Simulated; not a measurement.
# AlBSe2: results and run times by method

AlBSe2 (SMILES [Se]=[B][Al+][Se-]) has 4 atoms, and is taken here as neutral and with spin multiplicity 1. A run at the CCSD(T)/def2-TZVP level (164 basis functions) finished in 25 s, on 2 threads of an Arm Neoverse N1. Every run below took under a minute.

Neighbour distances: Al–Se 2.13 Å, B–Se 1.74 Å, Al–B 2.07 Å. Single points, run with an electronic-structure code. Each run used 2 threads of an Arm Neoverse N1.

| Method | Basis | Energy (hartree) | Correlation energy (hartree) | HOMO–LUMO gap (eV) | Dipole (D) | Wall time | Notes |
| --- | --- | --- | --- | --- | --- | --- | --- |
| PBE0 | def2-TZVPD (194 functions) | −5069.73000 | – | 3.85 | 3.04 | 14 s | also forces |
| CCSD(T) | def2-TZVP (164 functions) | −5067.07544 | −0.72347 | – | – | 25 s | 24 frozen orbitals |

No cost ratio is given, since the runs differ in settings.

Another geometry was used too. Neighbour distances: Al–Se 2.18 Å, B–Se 1.72 Å, Al–B 2.07 Å. Single point, computed with an electronic-structure code. Settings: def2-SVP (96 functions); no search from other starts. r²SCAN-D4 took 3.3 s on 2 threads of an Arm Neoverse N1. Result: energy −5069.70277 hartree.

The CCSD(T)/def2-TZVP run was launched with `dft run input.yaml --threads 2 --pin off --max-ram 4350MiB --events-out events.jsonl --progress --plain --runs-dir runs`.

Each time is the wall time of a single run on a shared host, where other jobs can slow it. The times of the program are those of a development build of December 2026. Unless noted, its times include a search for a lower state from other starts. Results belong to these settings; their convergence is not shown here.
